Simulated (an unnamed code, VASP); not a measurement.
# Sn2GeAs4: PBEsol and r²SCAN

The system is a crystal of composition Sn2GeAs4. A relaxation of cell and atoms at the r²SCAN+rVV10 level (7 atoms, 4×4×4 k mesh) finished in 61 min in VASP, with 1 MPI rank on an Intel Xeon.

Starting cell: 7 atoms, space group P-42m, edges of 5.711, 5.711 and 5.531 Å, angles of 90°, 25.77 Å³ per atom. Relaxation of cell and atoms, computed with VASP 6.6.1. Settings: plane waves to 550 eV with PAW (As, Ge_d, Sn_d); a 4×4×4 k mesh; no spin polarisation. r²SCAN+rVV10 took 61 min with 1 MPI rank on an Intel Xeon. Result: relaxed volume 26.20 Å³/atom, gap 0.48 eV.

The time of r²SCAN+rVV10 includes a first relaxation with PBE, which took 13 min.

Starting cell: 7 atoms, space group P-42m, edges of 5.540, 5.540 and 5.773 Å, angles of 90°, 25.32 Å³ per atom. Relaxation of cell and atoms, run with the unnamed code. Settings: plane waves to 420 eV with PAW; a 4×4×4 k mesh; no spin polarisation; PBEsol. Result: relaxed volume 25.77 Å³/atom, gap 0.15 eV.

Each step of the r²SCAN+rVV10 run was launched with `mpirun -np 1 vasp_std > vasp.out`.

Times are wall-clock times, each measured once on a host shared with other jobs, which makes it rough. Gaps are read on the k mesh, which can miss the band edges. Results belong to these settings; their convergence is not shown here.
